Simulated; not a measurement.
C11H14HfO at 11 levels of theory: results, times and hardware

C11H14HfO (SMILES C[O][HfH]12345678([CH]9[CH]1[CH]2[CH]3[CH]94)[CH]1[CH]5[CH]6[CH]7[CH]18) has 27 atoms, and is taken here as neutral and with spin multiplicity 1. A run at the CCSD(T)/def2-TZVPP level (624 basis functions) took 1.9 min, on one NVIDIA H100 GPU and 11 threads of an AMD EPYC 7R13 (Zen 3). Every run below took under five minutes.

Neighbour distances include: Hf–O 1.94 Å, Hf–C 2.50 to 2.56 Å, C–O 1.38 Å, C–C 1.41 to 1.42 Å. Single points, run with an electronic-structure code. Settings: core potential. Hardware for each run: one NVIDIA H100 GPU and 11 threads of an AMD EPYC 7R13 (Zen 3).

Method        Basis                        Energy (hartree)  Correlation energy (hartree)  HOMO–LUMO gap (eV)  Dipole (D)  Wall time  Notes
BLYP-D4       def2-TZVPP (624 functions)   −550.92763        –                             4.04                –           4.4 s
revPBE-D4     def2-TZVPP (624 functions)   −551.10634        –                             4.08                –           4.9 s
B97M-V        def2-TZVPP (624 functions)   −551.15762        –                             4.50                –           6.0 s
r²SCAN-D4     def2-TZVPP (624 functions)   −550.88028        –                             4.42                1.78        5.5 s      also forces
CAM-B3LYP-D4  def2-TZVPP (624 functions)   −550.83219        –                             8.30                –           6.0 s
HSE06-D4      def2-TZVPP (624 functions)   −550.51868        –                             5.23                –           7.0 s
PBE0-D4       def2-TZVPP (624 functions)   −550.55036        –                             6.00                –           9.0 s
B2PLYP        def2-TZVPP (624 functions)   −550.59333        –                             –                   –           17 s       12 frozen orbitals
MP2           def2-QZVPP (1185 functions)  −549.90928        −2.58027                      –                   –           10 s       12 frozen orbitals
RPA@PBE       def2-TZVPP (624 functions)   −550.91845        −3.74328                      –                   –           7.5 s      12 frozen orbitals
CCSD(T)       def2-TZVPP (624 functions)   −549.86184        −2.55485                      –                   –           1.9 min    12 frozen orbitals

No ratio to BLYP-D4/def2-TZVPP is drawn for the higher levels, because of different settings or a GPU on a shared host.

The CCSD(T)/def2-TZVPP run was launched with:
    dft run in.yaml --threads 11 --pin off --events-out ev --progress --plain --max-ram 174080MiB --backend cuda --devices 0, --max-vram 75GiB

Times are wall-clock times, each measured once on a host shared with other jobs, which makes it rough. The program was a development build of December 2026, and later builds may differ in speed. Unless noted, its times include a search for a lower state from other starts. Results belong to these settings; their convergence is not shown here.
